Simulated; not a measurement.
# What SVWN5 and B2GP-PLYP cost for C2H6BS

C2H6BS (SMILES CC[B]S) has 10 atoms, and is taken here as neutral and with spin multiplicity 4, which need not be its ground state. A run at the B2GP-PLYP/aug-cc-pVTZ level (326 basis functions) finished in 70 s, on 4 threads of an AMD EPYC 7571. Every run below took under five minutes.

Neighbour distances include: B–S 1.75 Å, C–C 1.53 Å, B–C 1.55 Å, S–H 1.36 Å. Single points, computed with an electronic-structure code. Settings: unrestricted. Each run used 4 threads of an AMD EPYC 7571.
- SVWN5 (cc-pVTZ-DK, 208 functions; also forces): 19 s; energy −501.38644 hartree, dipole 2.19 D
- B2GP-PLYP (aug-cc-pVTZ, 326 functions; 8 frozen orbitals): 70 s; energy −502.38942 hartree

No cost ratio is given, since the runs differ in settings.

The B2GP-PLYP/aug-cc-pVTZ run was launched with `dft run in.yaml --threads 4 --pin off --events-out ev --progress --plain --max-ram 10444MiB`.

Each time is the wall time of a single run on a shared host, where other jobs can slow it. The program was a development build of December 2026, and later builds may differ in speed. Unless noted, its times include a search for a lower state from other starts. Results belong to these settings; their convergence is not shown here.
